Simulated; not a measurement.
# C3H13BSSi at 2 levels of theory: results, times and hardware

C3H13BSSi (SMILES [BH3-][S+](C)CC[SiH3]) has 19 atoms, and is taken here as neutral and with spin multiplicity 1. A run at the r²SCAN-D4/def2-SVP level (157 basis functions) finished in 1.9 s, on 4 threads of an Arm Neoverse V2.

Neighbour distances include: C–S 1.82 to 1.84 Å, B–S 1.97 Å, Si–C 1.91 Å, C–C 1.52 Å. Single points, run with an electronic-structure code. Hardware for each run: 4 threads of an Arm Neoverse V2.
- r²SCAN-D4 (def2-SVP, 157 functions; no search from other starts): 1.9 s; energy −834.17834 hartree
- HF (STO-3G, 51 functions): 0.18 s; energy −822.95950 hartree

No cost ratio is given, since the runs differ in settings.

The r²SCAN-D4/def2-SVP run was launched with `dft run input.yaml --threads 4 --pin off --max-ram 7830MiB --events-out events.jsonl --progress --plain --runs-dir runs`.

Each time is the wall time of a single run on a shared host, where other jobs can slow it. The program was a development build of December 2026, and later builds may differ in speed. Unless noted, its times include a search for a lower state from other starts. Results belong to these settings; their convergence is not shown here.
